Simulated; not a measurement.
Rb2SbCl6 at 2 levels of theory: results, times and hardware

The system is a crystal of composition Rb2SbCl6. A relaxation of cell and atoms at the r²SCAN level (9 atoms, 6×6×6 k mesh) needed 89 s, on 2 threads of an Intel Xeon Platinum 8488C (Sapphire Rapids), building on an earlier run. Every run below took under five minutes.

Starting cell: 9 atoms, space group Fm-3m, edges of 7.157 Å, angles of 60°, 28.80 Å³ per atom. Relaxation of cell and atoms, run with an electronic-structure code. Further output: DOS, Bader charges, populations and fields on a grid. Settings: plane waves to 500 eV with PAW; a 6×6×6 k mesh; no spin polarisation; started from an earlier run. r²SCAN took 89 s on 2 threads of an Intel Xeon Platinum 8488C (Sapphire Rapids). Result: relaxed volume 29.61 Å³/atom, no gap.

Starting cell: 9 atoms, space group Fm-3m, edges of 7.315 Å, angles of 60°, 30.75 Å³ per atom. Relaxation of cell and atoms, computed with an electronic-structure code. Settings: plane waves to 420 eV with PAW; a 4×4×4 k mesh; no spin polarisation. PBE-D3(BJ) took 17 s on 2 threads of an Arm Neoverse V2. Result: relaxed volume 29.16 Å³/atom, no gap.

The r²SCAN run was launched with:
    dft run input.yaml --threads 2 --pin off --max-ram 3584MiB --backend cpu --events-out ev --progress --plain --runs-dir out

Times are wall-clock times, each measured once on a host shared with other jobs, which makes it rough. The program was a development build of December 2026, and later builds may differ in speed. The results hold for the settings shown, and need not be converged.
